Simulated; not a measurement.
The cost of calculations on ZrH3O2Cl3

ZrH3O2Cl3 has 9 atoms, and is taken here as neutral and with spin multiplicity 1. A geometry optimisation at the B3LYP/def2-SVP level (128 basis functions) needed 38 s, on 4 threads of an Arm Neoverse V1.

Neighbour distances at the start: Zr–Cl 2.35 to 2.49 Å, Zr–O 1.88 Å, O–H 0.96 to 0.99 Å. No bond of normal length joins ZrHOCl3 and H2O, which come within 2.57 Å. Geometry optimisation, computed with an electronic-structure code. Settings: def2-SVP (128 functions); core potential. B3LYP took 38 s on 4 threads of an Arm Neoverse V1. Result: energy −1579.75310 hartree, dipole 2.13 D.

Neighbour distances at the start: Zr–Cl 2.37 to 2.49 Å, Zr–O 1.87 Å, O–H 0.94 to 0.97 Å. No bond of normal length joins ZrHOCl3 and H2O, which come within 2.58 Å. Geometry optimisation, computed with an electronic-structure code. Settings: def2-SVP (128 functions); core potential. HF took 22 s on 2 threads of an Arm Neoverse V2. Result: energy −1576.30096 hartree, dipole 2.65 D.

The B3LYP run was launched with:
    dft run input.yaml --threads 4 --pin off --max-ram 5120MiB --backend cpu --events-out ev --progress --plain --runs-dir out

Times are wall-clock times, each measured once on a host shared with other jobs, which makes it rough. The program was a development build of December 2026, and later builds may differ in speed. Unless noted, its times include a search for a lower state from other starts. Results belong to these settings; their convergence is not shown here.
